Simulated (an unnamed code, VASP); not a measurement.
# LiTi2P3 at 2 levels of theory: results, times and hardware

The system is a crystal of composition LiTi2P3. A relaxation of cell and atoms at the r²SCAN+rVV10 level (6 atoms, 6×6×6 k mesh) finished in 84 min in VASP, with 1 MPI rank on an Intel Xeon.

Starting cell: 6 atoms, space group P6/mmm, edges of 5.949, 5.949 and 3.423 Å, angles of 90°, 90° and 120°, 17.49 Å³ per atom. Relaxation of cell and atoms, computed with VASP 6.6.1. Settings: plane waves to 830 eV with PAW (Li_sv, P, Ti_sv); a 6×6×6 k mesh; no spin polarisation. r²SCAN+rVV10 took 84 min with 1 MPI rank on an Intel Xeon. Result: relaxed volume 18.40 Å³/atom, no gap.

The time of r²SCAN+rVV10 includes a first relaxation with PBE, which took 14 min.

Starting cell: 12 atoms, space group P1, edges of 5.958, 5.994 and 6.899 Å, angles of 91.1°, 88.5° and 118.7°, 18.00 Å³ per atom. Relaxation of cell and atoms, computed with the unnamed code. Settings: plane waves to 420 eV with PAW; a 6×6×4 k mesh; no spin polarisation; PBEsol. Result: relaxed volume 15.94 Å³/atom, no gap.

Each step of the r²SCAN+rVV10 run was launched with `mpirun -np 1 vasp_std > vasp.out`.

Each time is the wall time of a single run on a host shared with other jobs, which makes it rough. The unnamed code was a development build of December 2026. Results belong to these settings; their convergence is not shown here.
